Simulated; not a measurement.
# How long does CCSD(T) take for NaBeH?

NaBeH has 3 atoms, and is taken here as neutral and with spin multiplicity 3, which need not be its ground state. A run at the CCSD(T)/def2-QZVPP level (124 basis functions) needed 11 s, on 4 threads of an Arm Neoverse V2. Every run below took under a minute.

Neighbour distances: Na–Be 2.68 Å, Be–H 1.37 Å. Single points, computed with an electronic-structure code. Settings: def2-QZVPP (124 functions); unrestricted.

| Method | Energy (hartree) | Correlation energy (hartree) | Wall time | Hardware | Notes |
| --- | --- | --- | --- | --- | --- |
| BLYP | −177.52013 | – | 10 s | 1 thread, Arm Neoverse V2 |  |
| PBE | −177.37625 | – | 9.5 s | 1 thread, Arm Neoverse V2 |  |
| B97M-V | −177.50680 | – | 41 s | 1 thread, Arm Neoverse V2 |  |
| r²SCAN | −177.48855 | – | 21 s | 1 thread, Arm Neoverse V2 |  |
| HF | −176.98827 | – | 3.5 s | 1 thread, Arm Neoverse V2 |  |
| B3LYP | −177.54976 | – | 12 s | 1 thread, Arm Neoverse V2 |  |
| PBE0 | −177.39663 | – | 12 s | 1 thread, Arm Neoverse V2 |  |
| ωB97M-V | −177.48014 | – | 37 s | 1 thread, Arm Neoverse V2 |  |
| B2PLYP | −177.38203 | – | 15 s | 1 thread, Arm Neoverse V2 | 6 frozen orbitals |
| CCSD(T) | −177.04289 | −0.05461 | 11 s | 4 threads, Arm Neoverse V2 | 6 frozen orbitals |

No ratio to PBE is drawn for the higher levels, because of different hardware or searches for a lower state.

The CCSD(T) run was launched with `dft run in.yaml --threads 4 --pin off --events-out ev --progress --plain --max-ram 9574MiB`.

Each time is the wall time of a single run on a host shared with other jobs, which makes it rough. The times of the program are those of a development build of December 2026. Unless noted, its times include a search for a lower state from other starts. Results belong to these settings; their convergence is not shown here.
